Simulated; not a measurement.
# The cost of calculations on C2H6ClF3Si2

C2H6ClF3Si2 (SMILES FC(F)(F)[SiH](Cl)C[SiH3]) has 14 atoms, and is taken here as neutral and with spin multiplicity 3, which need not be its ground state. A run at the PBE0/def2-SVPD level (232 basis functions) finished in 99 s, on 4 threads of an Arm Neoverse N1. Every run below took under five minutes.

Neighbour distances include: Si–Cl 2.07 Å, Si–C 1.86 to 1.93 Å, C–F 1.34 to 1.36 Å, Si–H 1.48 to 1.49 Å. Single point, run with an electronic-structure code. Settings: def2-SVPD (232 functions); unrestricted. PBE0 took 99 s on 4 threads of an Arm Neoverse N1. Result: energy −1416.98859 hartree.

Another geometry was used too. Neighbour distances include: Si–Cl 2.00 Å, Si–C 1.89 to 1.95 Å, C–F 1.35 Å, Si–H 1.46 to 1.47 Å. Single point, computed with an electronic-structure code. Settings: def2-SVP (154 functions); unrestricted; no search from other starts. r²SCAN-D4 took 11 s on 4 threads of an Arm Neoverse N1. Result: energy −1417.47178 hartree.

The PBE0/def2-SVPD run was launched with `dft run input.yaml --threads 4 --pin off --max-ram 7830MiB --events-out events.jsonl --progress --plain --runs-dir runs`.

Times are wall-clock times, each measured once on a host shared with other jobs, which makes it rough. The times of the program are those of a development build of December 2026. Unless noted, its times include a search for a lower state from other starts. Results belong to these settings; their convergence is not shown here.
